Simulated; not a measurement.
What PBEsol and HSE06 cost for Ta12N19

The system is a supercell of composition Ta12N19 with a charge of +3 per cell. A run at the HSE06 level (31 atoms, 1×1×1 shifted k mesh) needed 68 s, on 8 threads of an Intel Xeon at 2.5 GHz (Skylake/Cascade Lake), building on an earlier run. Every run below took under five minutes.

Cell: 31 atoms, edges of 5.462, 10.924 and 10.235 Å, angles of 90°, 90° and 138.4°, 13.07 Å³ per atom. Single points with forces, computed with an electronic-structure code. Settings: a 1×1×1 shifted k mesh; no spin polarisation. Hardware for each run: 8 threads of an Intel Xeon at 2.5 GHz (Skylake/Cascade Lake).

Method  Basis                         Gap (eV)  Largest force (eV/Å)  Wall time  Notes
PBEsol  PAW (an earlier set), 550 eV  1.59      0.010                 7.7 s
r²SCAN  PAW (an earlier set), 500 eV  1.86      0.301                 10 s
HSE06   PAW (an earlier set), 420 eV  2.57      0.415                 68 s       started from an earlier run; also populations and analysis of states

No ratio to PBEsol is drawn for r²SCAN or HSE06, since the runs differ in settings. At one k point in this cell, the results of HSE06 may be off.

The HSE06 run was launched with:
    dft run input.yaml --threads 8 --pin off --max-ram 19783MiB --backend cpu --events-out ev --progress --plain --runs-dir out

Each time is the wall time of a single run on a shared host, where other jobs can slow it. The times of the program are those of a development build of December 2026. Gaps lie between the cell's highest filled and lowest empty level on the k mesh. The 1×1×1 mesh is coarse, and a denser one would cost more. Results belong to these settings; their convergence is not shown here.
